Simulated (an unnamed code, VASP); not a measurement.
# The cost of calculations on WGa2

The system is a crystal of composition WGa2. A relaxation of cell and atoms at the r²SCAN+SOC level (3 atoms, 6×6×6 k mesh) needed 11 min in the unnamed code, on 2 threads of an Arm Neoverse V1, building on an earlier run.

Starting cell: 3 atoms, space group I4/mmm, edges of 3.381, 3.381 and 4.762 Å, angles of 69.2°, 69.2° and 90°, 15.70 Å³ per atom. Relaxation of cell and atoms, run with the unnamed code. Further output: DOS, Bader charges, populations and fields on a grid. Settings: plane waves to 500 eV with fully relativistic PAW; a 6×6×6 k mesh; noncollinear spin; started from an earlier run. r²SCAN+SOC took 11 min on 2 threads of an Arm Neoverse V1. Result: relaxed volume 15.23 Å³/atom, no gap.

Another cell: 3 atoms, space group I4/mmm, edges of 3.333, 3.333 and 4.719 Å, angles of 69.3°, 69.3° and 90°, 15.14 Å³ per atom. Single point with forces and stress, computed with VASP 6.6.1. Settings: plane waves to 500 eV with PAW (Ga_d, W_sv); an 8×8×8 k mesh; no spin polarisation; PBE. Result: no gap, pressure 5.8 GPa, largest force 0.321 eV/Å.

The r²SCAN+SOC run was launched with `dft run input.yaml --threads 2 --pin off --max-ram 2560MiB --backend cpu --events-out ev --progress --plain --runs-dir out`.

Each time is the wall time of a single run on a shared host, where other jobs can slow it. The times of the unnamed code are those of a development build of December 2026. Some runs may not have reached the lowest state. The results hold for the settings shown, and need not be converged.
